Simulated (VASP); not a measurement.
The cost of calculations on V2Pb3O8

The system is a crystal of composition V2Pb3O8. A run at the r²SCAN+U level (13 atoms, 5×5×3 k mesh) needed 5.8 min in VASP, with 4 MPI ranks on an Intel Xeon Platinum 8559C (Emerald Rapids).

Cell: 13 atoms, space group C2, edges of 5.606, 5.606 and 7.460 Å, angles of 111.9°, 111.9° and 67°, 14.84 Å³ per atom. Single points with forces and stress, computed with VASP 6.6.1. Settings: a 5×5×3 k mesh.

Method    Basis                        Gap (eV)  Pressure (GPa)  Largest force (eV/Å)  Wall time  Hardware                                                 Notes
PBE       PAW (O, Pb_d, V_sv), 600 eV  2.58      21.6            20.223                21 min     1 MPI rank, Intel Xeon                                   spin-polarised; also populations and fields on a grid
r²SCAN+U  PAW (O, Pb_d, V_sv), 660 eV  2.95      18.9            20.839                5.8 min    4 MPI ranks, Intel Xeon Platinum 8559C (Emerald Rapids)  U = 1 eV on V; no spin polarisation

No cost ratio is given, since the runs differ in hardware and settings. The forces show that the atoms are well away from equilibrium. The time of r²SCAN+U includes a first step with PBE, which took 2.2 min.

Each step of the r²SCAN+U run was launched with:
    mpirun -np 4 vasp_std > vasp.out

Each time is the wall time of a single run on a shared host, where other jobs can slow it. Gaps are read on the k mesh, which can miss the band edges. The results hold for the settings shown, and need not be converged.
